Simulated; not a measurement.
Timings for InSiNHCl: PBE0 and CCSD(T)

InSiNHCl has 5 atoms, and is taken here as neutral and with spin multiplicity 1. A run at the CCSD(T)/def2-TZVP level (161 basis functions) needed 49 s, on 2 threads of an Arm Neoverse V2.

Neighbour distances: In–N 2.25 Å, Si–Cl 2.25 Å, Si–N 1.69 Å, N–H 1.02 Å. Single points, computed with an electronic-structure code. Settings: core potential. Each one ran with 2 threads of an Arm Neoverse V2.

Method   Basis                       Energy (hartree)  Correlation energy (hartree)  HOMO–LUMO gap (eV)  Dipole (D)  Wall time  Notes
PBE0     def2-TZVPD (191 functions)  −994.98457        –                             4.45                3.12        7.8 s      also forces
CCSD(T)  def2-TZVP (161 functions)   −993.62499        −0.81424                      –                   –           49 s       15 frozen orbitals

No cost ratio is given, since the runs differ in settings.

The CCSD(T)/def2-TZVP run was launched with:
    dft run input.yaml --threads 2 --pin off --max-ram 4350MiB --events-out events.jsonl --progress --plain --runs-dir runs

Each time is the wall time of a single run on a shared host, where other jobs can slow it. The program was a development build of December 2026, and later builds may differ in speed. Unless noted, its times include a search for a lower state from other starts. The results hold for the settings shown, and need not be converged.
